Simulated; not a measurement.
How long does CCSDT(Q) take for TaN?

TaN has 2 atoms, and is taken here as neutral and with spin multiplicity 5, which need not be its ground state. A run at the CCSDT(Q)/def2-SVP level (46 basis functions) took 48 s, on 1 thread of an Arm Neoverse V2. Every run below took under a minute.

Neighbour distances: Ta–N 1.82 Å. Single points, computed with an electronic-structure code. Settings: unrestricted; core potential.

Method    Basis                      Energy (hartree)  Correlation energy (hartree)  Wall time  Hardware                                            Notes
PBE       def2-SVP (46 functions)    −111.49420        –                             11 s       1 thread, Arm Neoverse V2
revPBE    def2-SVP (46 functions)    −111.58051        –                             11 s       1 thread, Arm Neoverse V2
r²SCAN    def2-SVP (46 functions)    −111.52241        –                             22 s       1 thread, Arm Neoverse V2
HF        def2-SVP (46 functions)    −110.63811        –                             1.6 s      1 thread, Arm Neoverse V2
B3LYP     def2-SVP (46 functions)    −111.53612        –                             2.8 s      1 thread, Arm Neoverse V2
PBE0      def2-SVP (46 functions)    −111.44323        –                             2.7 s      1 thread, Arm Neoverse V2
ωB97M-V   def2-SVP (46 functions)    −111.40119        –                             16 s       1 thread, Arm Neoverse V2
B2PLYP    def2-SVP (46 functions)    −111.27495        –                             8.0 s      1 thread, Arm Neoverse V2                           5 frozen orbitals
MP2       def2-SVP (46 functions)    −110.86229        −0.22418                      3.4 s      1 thread, Arm Neoverse V2                           5 frozen orbitals
RPA@PBE   def2-SVP (46 functions)    −111.00083        −0.39155                      12 s       1 thread, Arm Neoverse V2                           5 frozen orbitals
CCSD(T)   def2-SVP (46 functions)    −110.88559        −0.24748                      16 s       1 thread, Arm Neoverse V2                           5 frozen orbitals
CCSD(T)   def2-TZVPP (87 functions)  −111.01912        −0.29818                      20 s       1 × NVIDIA H100 + 2 threads, AMD EPYC 7R13 (Zen 3)  5 frozen orbitals
CCSDT(Q)  def2-SVP (46 functions)    −110.88837        −0.25025                      48 s       1 thread, Arm Neoverse V2                           5 frozen orbitals

No ratio to PBE/def2-SVP is drawn for the higher levels, because of different hardware or settings or searches for a lower state. CCSDT(Q)/def2-SVP lies 2.78 millihartree below CCSD(T)/def2-SVP. The T1 diagnostic reaches 0.045, so coupled cluster is less dependable here than usual.

The CCSDT(Q)/def2-SVP run was launched with:
    dft run in.yaml --threads 1 --pin off --events-out ev --progress --plain --max-ram 2393MiB

Times are wall-clock times, each measured once on a shared host, where other jobs can slow it. Other jobs may have used the GPU too. The times of the program are those of a development build of December 2026. Unless noted, its times include a search for a lower state from other starts. Results belong to these settings; their convergence is not shown here.
